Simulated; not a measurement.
# The cost of calculations on CHO2S

CHO2S (SMILES O=C[O+]=S) has 5 atoms, and is taken here with a charge of +1 and with spin multiplicity 1. A run at the r²SCAN-D4/def2-SVP level (65 basis functions) needed 3.6 s, on 1 thread of an Intel Xeon at 2.5 GHz (Skylake/Cascade Lake). Every run below took under ten seconds.

Neighbour distances: S–O 1.55 Å, C–O 1.16 to 1.45 Å, C–H 1.09 Å. Single points, computed with an electronic-structure code. Each one ran with 1 thread of an Intel Xeon at 2.5 GHz (Skylake/Cascade Lake).

| Method | Basis | Energy (hartree) | Wall time | Notes |
| --- | --- | --- | --- | --- |
| r²SCAN-D4 | def2-SVP (65 functions) | −586.49944 | 3.6 s | no search from other starts |
| HF | STO-3G (25 functions) | −578.50233 | 0.71 s |  |

No ratio is drawn from the two times, since the runs differ in settings.

The r²SCAN-D4/def2-SVP run was launched with `dft run input.yaml --threads 1 --pin off --max-ram 2610MiB --events-out events.jsonl --progress --plain --runs-dir runs`.

Times are wall-clock times, each measured once on a host shared with other jobs, which makes it rough. The times of the program are those of a development build of December 2026. Unless noted, its times include a search for a lower state from other starts. Results belong to these settings; their convergence is not shown here.
